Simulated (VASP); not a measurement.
# Timings for Tm: PBE and r²SCAN

The system is a crystal of composition Tm. A run at the r²SCAN level (1 atom, 12×12×12 k mesh) finished in 8.5 min in VASP, with 1 MPI rank on an Intel Xeon Platinum 8259CL (Cascade Lake). Every run below took under ten minutes.

Cell: 1 atom, space group Im-3m, edges of 3.413 Å, angles of 109.5°, 30.61 Å³ per atom. Single points, run with VASP 6.6.1. Settings: a 12×12×12 k mesh; no spin polarisation.
- PBE (plane waves to 450 eV with PAW (Tm); also field gradients): 2.0 min with 4 MPI ranks on an AMD EPYC 7R43 (Zen 3); no gap, pressure 2.2 GPa
- r²SCAN (plane waves to 520 eV with PAW (Tm); also fields on a grid): 8.5 min with 1 MPI rank on an Intel Xeon Platinum 8259CL (Cascade Lake); no gap, pressure 1.7 GPa

No ratio is drawn from the two times, since the runs differ in hardware and settings. The time of r²SCAN includes a first step with PBE, which took 4.2 min. A busy host probably lengthened the run of PBE.

Each step of the r²SCAN run was launched with `mpirun -np 1 vasp_std > vasp.out`.

Each time is the wall time of a single run on a host shared with other jobs, which makes it rough. The results hold for the settings shown, and need not be converged.
